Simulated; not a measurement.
# The cost of calculations on C5H4BClO

C5H4BClO (SMILES O=CC1=CBC=C1Cl) has 12 atoms, and is taken here as neutral and with spin multiplicity 1. A run at the r²SCAN-D4/def2-SVP level (136 basis functions) took 11 s, on 2 threads of an Intel Xeon at 2.5 GHz (Skylake/Cascade Lake). Every run below took under a minute.

Neighbour distances include: C–Cl 1.70 Å, C–O 1.21 Å, C–C 1.34 to 1.50 Å, B–C 1.55 to 1.59 Å. Single points, computed with an electronic-structure code. Hardware for each run: 2 threads of an Intel Xeon at 2.5 GHz (Skylake/Cascade Lake).

| Method | Basis | Energy (hartree) | HOMO–LUMO gap (eV) | Wall time | Notes |
| --- | --- | --- | --- | --- | --- |
| r²SCAN-D4 | def2-SVP (136 functions) | −752.58152 | 1.64 | 11 s | no search from other starts |
| HF | STO-3G (48 functions) | −742.04776 | – | 2.4 s |  |

No cost ratio is given, since the runs differ in settings.

The r²SCAN-D4/def2-SVP run was launched with `dft run input.yaml --threads 2 --pin off --max-ram 5220MiB --events-out events.jsonl --progress --plain --runs-dir runs`.

Times are wall-clock times, each measured once on a shared host, where other jobs can slow it. The times of the program are those of a development build of December 2026. Unless noted, its times include a search for a lower state from other starts. Results belong to these settings; their convergence is not shown here.
